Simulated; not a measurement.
# What PBE and CCSD(T) cost for MgBH3S

MgBH3S has 6 atoms, and is taken here as neutral and with spin multiplicity 1. A run at the CCSD(T)/def2-TZVPP level (147 basis functions) took 21 s, on 2 threads of an Arm Neoverse V2.

Neighbour distances include: Mg–S 2.20 Å, B–S 2.03 Å, Mg–B 2.11 Å, Mg–H 2.02 Å. Single points, run with an electronic-structure code. Settings: def2-TZVPP (147 functions). Hardware for each run: 2 threads of an Arm Neoverse V2.
- PBE-D4: 1.6 s; energy −624.59763 hartree
- r²SCAN-D4: 4.2 s; energy −624.86630 hartree
- B3LYP-D4: 1.9 s; energy −624.98645 hartree
- PBE0-D4: 1.9 s; energy −624.65579 hartree, HOMO–LUMO gap 2.14 eV
- ωB97M-V: 7.0 s; energy −624.87870 hartree
- CCSD(T) (7 frozen orbitals): 21 s; energy −624.12925 hartree, correlation energy −0.56201 hartree

With matching settings and hardware, r²SCAN-D4 took about 2.5 times as long as PBE-D4, ωB97M-V about 4.3 times and CCSD(T) about 12 times.

The CCSD(T) run was launched with `dft run in.yaml --threads 2 --pin off --events-out ev --progress --plain --max-ram 4352MiB`.

Times are wall-clock times, each measured once on a shared host, where other jobs can slow it. The times of the program are those of a development build of December 2026. Unless noted, its times include a search for a lower state from other starts. Results belong to these settings; their convergence is not shown here.
